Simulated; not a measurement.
# C2H4HfO3 at 11 levels of theory: results, times and hardware

C2H4HfO3 (SMILES C#[C][Hf]([OH])([OH])[OH]) has 10 atoms, and is taken here as neutral and with spin multiplicity 1. A run at the CCSD(T)/def2-TZVPP level (267 basis functions) finished in 6.6 min, on 4 threads of an Arm Neoverse V2. Every run below took under ten minutes.

Neighbour distances include: Hf–O 1.92 Å, Hf–C 2.21 Å, C–C 1.21 Å, O–H 0.95 Å. Single points, computed with an electronic-structure code. Settings: core potential. Each run used 4 threads of an Arm Neoverse V2.

| Method | Basis | Energy (hartree) | Correlation energy (hartree) | HOMO–LUMO gap (eV) | Dipole (D) | Wall time | Notes |
| --- | --- | --- | --- | --- | --- | --- | --- |
| LDA | def2-TZVPP (267 functions) | −350.15586 | – | 5.15 | – | 1.4 s |  |
| revPBE-D4 | def2-TZVPP (267 functions) | −352.57450 | – | 5.24 | – | 2.4 s |  |
| B97M-V | def2-TZVPP (267 functions) | −352.54549 | – | 5.64 | – | 11 s |  |
| r²SCAN-D4 | def2-TZVPP (267 functions) | −352.47479 | – | 5.66 | 2.40 | 5.5 s | also forces |
| HSE06-D4 | def2-TZVPP (267 functions) | −352.23927 | – | 6.52 | – | 3.3 s |  |
| PBE0-D4 | def2-TZVPP (267 functions) | −352.25530 | – | 7.30 | – | 3.1 s |  |
| ωB97X-V | def2-TZVPP (267 functions) | −352.47877 | – | 11.61 | – | 9.5 s |  |
| B2PLYP | def2-TZVPP (267 functions) | −352.30103 | – | – | – | 6.5 s | 5 frozen orbitals |
| MP2 | def2-QZVPP (486 functions) | −351.92779 | −1.47112 | – | – | 19 s | 5 frozen orbitals |
| RPA@PBE | def2-TZVPP (267 functions) | −352.39173 | −2.03151 | – | – | 7.5 s | 5 frozen orbitals |
| CCSD(T) | def2-TZVPP (267 functions) | −351.84724 | −1.40505 | – | – | 6.6 min | 5 frozen orbitals |

On like hardware and at like settings, B2PLYP/def2-TZVPP took about 4.7 times as long as LDA/def2-TZVPP, RPA@PBE/def2-TZVPP about 5.4 times and CCSD(T)/def2-TZVPP about 280 times. No ratio to LDA/def2-TZVPP is drawn for r²SCAN-D4/def2-TZVPP or MP2/def2-QZVPP, since the runs differ in settings.

The CCSD(T)/def2-TZVPP run was launched with `dft run in.yaml --threads 4 --pin off --events-out ev --progress --plain --max-ram 11315MiB`.

Each time is the wall time of a single run on a host shared with other jobs, which makes it rough. The times of the program are those of a development build of December 2026. Unless noted, its times include a search for a lower state from other starts. Results belong to these settings; their convergence is not shown here.
